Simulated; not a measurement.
How long does r²SCAN take for RbCd2Br4?

The system is a periodic cell of composition RbCd2Br4. A run at the r²SCAN level (7 atoms, 6×4×4 k mesh) finished in 64 s, on 1 thread of an Intel Xeon Platinum 8488C (Sapphire Rapids). Every run below took under five minutes.

Cell: 7 atoms, edges of 5.060, 7.873 and 7.873 Å, angles of 112°, 90° and 90°, 41.53 Å³ per atom. Single points with forces and stress, run with an electronic-structure code. Settings: no spin polarisation. Each run used 1 thread of an Intel Xeon Platinum 8488C (Sapphire Rapids).

Method  Basis        k mesh  Gap (eV)  Pressure (GPa)  Largest force (eV/Å)  Wall time
PBE     PAW, 420 eV  4×4×4   none      0.0             0.053                 22 s
r²SCAN  PAW, 500 eV  6×4×4   none      −0.8            0.098                 64 s

No cost ratio is given, since the runs differ in settings.

The r²SCAN run was launched with:
    dft run input.yaml --threads 1 --pin off --max-ram 2560MiB --backend cpu --events-out ev --progress --plain --runs-dir out

Each time is the wall time of a single run on a shared host, where other jobs can slow it. The times of the program are those of a development build of December 2026. Results belong to these settings; their convergence is not shown here.
